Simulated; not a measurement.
# C3H2FNa: results and run times by method

C3H2FNa (SMILES FCC#[C][Na]) has 7 atoms, and is taken here as neutral and with spin multiplicity 3, which need not be its ground state. A run at the PBE0/def2-TZVPD level (204 basis functions) took 4.7 min, on 1 thread of an Arm Neoverse V1. Every run below took under five minutes.

Neighbour distances: Na–C 2.22 Å, C–F 1.38 Å, C–C 1.23 to 1.45 Å, C–H 1.11 Å. Single point, computed with an electronic-structure code. Settings: def2-TZVPD (204 functions); unrestricted. PBE0 took 4.7 min on 1 thread of an Arm Neoverse V1. Result: energy −377.17399 hartree.

Another geometry was used too. Neighbour distances: Na–C 2.16 Å, C–F 1.39 Å, C–C 1.21 to 1.46 Å, C–H 1.10 Å. Single point, computed with an electronic-structure code. Settings: def2-SVP (81 functions); unrestricted; no search from other starts. r²SCAN-D4 took 21 s on 1 thread of an Arm Neoverse V1. Result: energy −377.04643 hartree.

The PBE0/def2-TZVPD run was launched with `dft run input.yaml --threads 1 --pin off --max-ram 2610MiB --events-out events.jsonl --progress --plain --runs-dir runs`.

Each time is the wall time of a single run on a host shared with other jobs, which makes it rough. The program was a development build of December 2026, and later builds may differ in speed. Unless noted, its times include a search for a lower state from other starts. The results hold for the settings shown, and need not be converged.
